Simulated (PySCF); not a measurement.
# BH4O3 at 2 levels of theory: results, times and hardware

BH4O3 (SMILES O[BH-](O)O) has 8 atoms, and is taken here with a charge of −1 and with spin multiplicity 1. An NMR calculation at the PBE0/pcSseg-1 level (88 basis functions) finished in 3.0 s in PySCF, on 1 thread of an Arm Neoverse V1.

Neighbour distances: B–O 1.47 to 1.50 Å, O–H 0.96 Å, B–H 1.27 Å. NMR calculation, computed with PySCF 2.14.0 (with in-house routines). Settings: pcSseg-1 (88 functions); density fitting. PBE0 took 3.0 s on 1 thread of an Arm Neoverse V1. Result: mean H shielding 31.51 ppm, HOMO–LUMO gap 7.84 eV.

The geometry is the same as above. Single point, computed with PySCF 2.14.0 (with in-house routines). Settings: ma-def2-TZVP (164 functions); density fitting. ωB97X-D3(BJ) took 3.6 s on 1 thread of an Arm Neoverse V1. Result: energy −253.25098 hartree, HOMO–LUMO gap 8.37 eV.

Each time is the wall time of a single run on a shared host, where other jobs can slow it. Results belong to these settings; their convergence is not shown here.
